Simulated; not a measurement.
# How long does r²SCAN take for C5H3N3S?

C5H3N3S (SMILES N#CC=Nc1ccns1) has 12 atoms, and is taken here as neutral and with spin multiplicity 1. A run at the r²SCAN-D4/def2-SVP level (145 basis functions) finished in 1.9 s, on 4 threads of an Arm Neoverse V1. Every run below took under ten seconds.

Neighbour distances include: N–S 1.62 Å, C–S 1.75 Å, C–N 1.15 to 1.35 Å, C–C 1.39 to 1.42 Å. Single points, run with an electronic-structure code. Hardware for each run: 4 threads of an Arm Neoverse V1.
- r²SCAN-D4 (def2-SVP, 145 functions; no search from other starts): 1.9 s; energy −754.09998 hartree
- HF (STO-3G, 52 functions): 0.24 s; energy −743.06181 hartree

No ratio is drawn from the two times, since the runs differ in settings.

The r²SCAN-D4/def2-SVP run was launched with `dft run input.yaml --threads 4 --pin off --max-ram 7830MiB --events-out events.jsonl --progress --plain --runs-dir runs`.

Times are wall-clock times, each measured once on a host shared with other jobs, which makes it rough. The program was a development build of December 2026, and later builds may differ in speed. Unless noted, its times include a search for a lower state from other starts. The results hold for the settings shown, and need not be converged.
